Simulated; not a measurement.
# Timings for C6H5FO: r²SCAN, CCSD(T) and more

C6H5FO (SMILES C=Cc1ccc(F)o1) has 13 atoms, and is taken here as neutral and with spin multiplicity 1. A run at the CCSD(T)/def2-SVP level (137 basis functions) took 84 s, on 2 threads of an Intel Xeon at 2.5 GHz (Skylake/Cascade Lake). Every run below took under five minutes.

Neighbour distances: C–F 1.30 Å, C–O 1.33 to 1.37 Å, C–C 1.34 to 1.44 Å, C–H 1.09 Å. Single points, run with an electronic-structure code. Each run used 2 threads of an Intel Xeon at 2.5 GHz (Skylake/Cascade Lake).

| Method | Basis | Energy (hartree) | Correlation energy (hartree) | HOMO–LUMO gap (eV) | Dipole (D) | Wall time | Notes |
| --- | --- | --- | --- | --- | --- | --- | --- |
| PBE0 | def2-SVPD (206 functions) | −405.93880 | – | 5.18 | 1.62 | 18 s | also forces |
| MP2 | def2-TZVPP (318 functions) | −405.94277 | −1.41787 | – | – | 45 s | 8 frozen orbitals |
| CCSD(T) | def2-SVP (137 functions) | −405.28041 | −1.22513 | – | – | 84 s | 8 frozen orbitals |

No ratio to PBE0/def2-SVPD is drawn for MP2/def2-TZVPP or CCSD(T)/def2-SVP, since the runs differ in settings.

Another geometry was used too. Neighbour distances: C–F 1.33 Å, C–O 1.33 to 1.36 Å, C–C 1.33 to 1.44 Å, C–H 1.07 to 1.08 Å. Single point, computed with an electronic-structure code. Settings: def2-SVP (137 functions); no search from other starts. r²SCAN-D4 took 5.7 s on 2 threads of an Intel Xeon at 2.5 GHz (Skylake/Cascade Lake). Result: energy −406.14476 hartree, HOMO–LUMO gap 3.60 eV.

The CCSD(T)/def2-SVP run was launched with `dft run input.yaml --threads 2 --pin off --max-ram 5220MiB --events-out events.jsonl --progress --plain --runs-dir runs`.

Times are wall-clock times, each measured once on a shared host, where other jobs can slow it. The times of the program are those of a development build of December 2026. Unless noted, its times include a search for a lower state from other starts. Results belong to these settings; their convergence is not shown here.
